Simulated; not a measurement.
# How long does B3LYP take for Sn11H18?

Sn11H18 has 29 atoms, and is taken here with a charge of +1 and with spin multiplicity 2. A run at the B3LYP-D4/def2-TZVP level (658 basis functions) took 16 s, on one NVIDIA H100 GPU and 2 threads of an AMD EPYC 7R13 (Zen 3), building on an earlier run.

Neighbour distances: Sn–Sn 2.81 to 2.83 Å, Sn–H 1.74 Å. Single points, computed with an electronic-structure code. Settings: def2-TZVP (658 functions); unrestricted; no search from other starts; density fitting; core potential. Hardware for each run: one NVIDIA H100 GPU and 2 threads of an AMD EPYC 7R13 (Zen 3).

| Method | Energy (hartree) | Wall time | Notes |
| --- | --- | --- | --- |
| PBE-D4 | −2368.01604 | 12 s | started from an earlier run |
| B3LYP-D4 | −2368.91661 | 16 s | started from an earlier run |
| PBE0-D4 | −2368.13271 | 21 s |  |

No ratio to PBE-D4 is drawn for B3LYP-D4 or PBE0-D4, because of different settings or a start from an earlier run.

The B3LYP-D4 run was launched with `dft run in.yaml --threads 2 --pin off --events-out ev --progress --plain --max-ram 32768MiB --backend cuda --devices 0, --max-vram 18GiB`.

Times are wall-clock times, each measured once on a shared host, where other jobs can slow it. Other jobs may have used the GPU too. The times of the program are those of a development build of December 2026. The results hold for the settings shown, and need not be converged.
